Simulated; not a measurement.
CH4OSi at 8 levels of theory: results, times and hardware

CH4OSi has 7 atoms, and is taken here with a charge of +1 and with spin multiplicity 2. A run at the CCSD(T)/def2-TZVPP level (160 basis functions) needed 53 s, on 2 threads of an AMD EPYC 7B13 (Zen 3). Every run below took under a minute.

Neighbour distances: Si–C 1.93 Å, C–O 1.20 Å, Si–H 1.48 to 1.49 Å, C–H 1.12 Å. Single points, computed with an electronic-structure code. Settings: unrestricted. Each one ran with 2 threads of an AMD EPYC 7B13 (Zen 3).

Method     Basis                       Energy (hartree)  Correlation energy (hartree)  Wall time  Notes
PBE-D4     def2-TZVPP (160 functions)  −404.61754        –                             2.8 s
r²SCAN-D4  def2-TZVPP (160 functions)  −404.80784        –                             4.8 s
B3LYP-D4   def2-TZVPP (160 functions)  −404.92485        –                             3.0 s
PBE0-D4    def2-TZVPP (160 functions)  −404.64138        –                             2.9 s
ωB97M-V    def2-TZVPP (160 functions)  −404.82282        –                             8.0 s
B2PLYP     def2-TZVPP (160 functions)  −404.68612        –                             7.0 s      7 frozen orbitals
MP2        def2-QZVPP (304 functions)  −404.20696        −0.48895                      16 s       7 frozen orbitals
CCSD(T)    def2-TZVPP (160 functions)  −404.22854        −0.52498                      53 s       7 frozen orbitals

No ratio to PBE-D4/def2-TZVPP is drawn for the higher levels, because of different settings or searches for a lower state.

The CCSD(T)/def2-TZVPP run was launched with:
    dft run in.yaml --threads 2 --pin off --events-out ev --progress --plain --max-ram 4352MiB

Times are wall-clock times, each measured once on a host shared with other jobs, which makes it rough. The times of the program are those of a development build of December 2026. Unless noted, its times include a search for a lower state from other starts. The results hold for the settings shown, and need not be converged.
